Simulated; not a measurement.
# Ba3P2: results and run times by method

The system is a crystal of composition Ba3P2. A run at the r²SCAN level (10 atoms, 6×6×2 k mesh) finished in 35 s, on 1 thread of an Intel Xeon Platinum 8375C (Ice Lake). Every run below took under a minute.

Cell: 10 atoms, space group P6_3/mmc, edges of 4.962, 4.962 and 17.954 Å, angles of 90°, 90° and 120°, 38.28 Å³ per atom. Single points with forces and stress, run with an electronic-structure code. Settings: no spin polarisation. Each run used 1 thread of an Intel Xeon Platinum 8375C (Ice Lake).

| Method | Basis | k mesh | Gap (eV) | Pressure (GPa) | Largest force (eV/Å) | Wall time |
| --- | --- | --- | --- | --- | --- | --- |
| PBE | PAW, 420 eV | 3×3×1 | 1.11 | 0.1 | 0.035 | 4.5 s |
| r²SCAN | PAW, 500 eV | 6×6×2 | 1.27 | 0.0 | 0.070 | 35 s |

No ratio is drawn from the two times, since the runs differ in settings.

The r²SCAN run was launched with `dft run input.yaml --threads 1 --pin off --max-ram 2560MiB --backend cpu --events-out ev --progress --plain --runs-dir out`.

Times are wall-clock times, each measured once on a host shared with other jobs, which makes it rough. The program was a development build of December 2026, and later builds may differ in speed. Gaps are read on the k mesh, which can miss the band edges. Results belong to these settings; their convergence is not shown here.
